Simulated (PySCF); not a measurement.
# What mPW1PW91 and PBE0 cost for BSi2PH7F

BSi2PH7F (SMILES BP([SiH3])[SiH2]F) has 12 atoms, and is taken here as neutral and with spin multiplicity 1. An NMR calculation at the PBE0/pcSseg-1 level (141 basis functions) took 7.7 s in PySCF, on 1 thread of an AMD EPYC 9R45 (Zen 5). Every run below took under ten seconds.

Neighbour distances include: Si–P 2.21 to 2.23 Å, Si–F 1.61 Å, B–P 1.81 Å, Si–H 1.46 to 1.47 Å. NMR calculations, run with PySCF 2.14.0 (with in-house routines). Settings: pcSseg-1 (141 functions); density fitting. Hardware for each run: 1 thread of an AMD EPYC 9R45 (Zen 5).

| Method | Mean H shielding (ppm) | HOMO–LUMO gap (eV) | Wall time | Notes |
| --- | --- | --- | --- | --- |
| PBE0 | 25.81 | 5.68 | 7.7 s | also field gradients |
| mPW1PW91 | 25.91 | 5.71 | 6.2 s |  |

No ratio is drawn from the two times, since the runs differ in settings.

Times are wall-clock times, each measured once on a host shared with other jobs, which makes it rough. Results belong to these settings; their convergence is not shown here.
